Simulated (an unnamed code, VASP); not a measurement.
# What r²SCAN cost for BeCu2SnSe4

The system is a crystal of composition BeCu2SnSe4. A relaxation of cell and atoms at the r²SCAN+rVV10 level (8 atoms, 6×6×6 k mesh) needed 2.9 h in VASP, with 1 MPI rank on an AMD EPYC (Zen 5).

Starting cell: 8 atoms, space group I-4, edges of 6.741 Å, angles of 131.4°, 131.4° and 71.2°, 21.09 Å³ per atom. Relaxation of cell and atoms, computed with VASP 6.6.1. Settings: plane waves to 660 eV with PAW (Be, Cu, Se, Sn_d); a 6×6×6 k mesh; no spin polarisation. r²SCAN+rVV10 took 2.9 h with 1 MPI rank on an AMD EPYC (Zen 5). Result: relaxed volume 21.33 Å³/atom, gap 0.51 eV.

The time of r²SCAN+rVV10 includes a first relaxation with PBE, which took 26 min.

Starting cell: 8 atoms, space group I-4, edges of 6.740 Å, angles of 131.8°, 131.8° and 70.5°, 20.83 Å³ per atom. Relaxation of cell and atoms, run with the unnamed code. Settings: plane waves to 420 eV with PAW; a 6×6×6 k mesh; no spin polarisation; PBEsol. Result: relaxed volume 21.09 Å³/atom, gap 0.14 eV.

Each step of the r²SCAN+rVV10 run was launched with `mpirun -np 1 vasp_std > vasp.out`.

Times are wall-clock times, each measured once on a shared host, where other jobs can slow it. Gaps are read on the k mesh, which can miss the band edges. The results hold for the settings shown, and need not be converged.
